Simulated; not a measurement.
# Si30C32Sb at 2 levels of theory: results, times and hardware

The system is a supercell of composition Si30C32Sb with a charge of −1 per cell. A run at the HSE06 level (63 atoms, 1×1×1 shifted k mesh) finished in 48 s, on one NVIDIA H100 GPU and 4 threads of an AMD EPYC 7R13 (Zen 3). Every run below took under a minute.

Cell: 63 atoms, edges of 8.714 Å, angles of 90°, 10.50 Å³ per atom. Single point with forces, populations and analysis of states, computed with an electronic-structure code. Settings: plane waves to 420 eV with PAW; a 1×1×1 shifted k mesh; no spin polarisation; symmetry off. HSE06 took 48 s on one NVIDIA H100 GPU and 4 threads of an AMD EPYC 7R13 (Zen 3). Result: largest force 0.272 eV/Å.

At one k point in this cell, the results of HSE06 may be off.

Starting cell: 63 atoms, edges of 8.714 Å, angles of 90°, 10.50 Å³ per atom. Its atoms' positions may differ from those above. Relaxation of the atoms, run with an electronic-structure code. Further output: populations. Settings: plane waves to 420 eV with PAW; a 1×1×1 shifted k mesh; no spin polarisation; symmetry off. PBEsol took 17 s on one NVIDIA H100 GPU and 4 threads of an AMD EPYC 7R13 (Zen 3). Result: gap 0.01 eV.

The HSE06 run was launched with `dft run in.yaml --threads 4 --pin off --max-ram 61750MiB --runs-dir r --events-out ev --progress --plain --backend cuda --devices 0, --max-vram 37GiB`.

Times are wall-clock times, each measured once on a host shared with other jobs, which makes it rough. Other jobs may have used the GPU too. The program was a development build of December 2026, and later builds may differ in speed. Gaps lie between the cell's highest filled and lowest empty level on the k mesh. The 1×1×1 mesh is coarse, and a denser one would cost more. The results hold for the settings shown, and need not be converged.
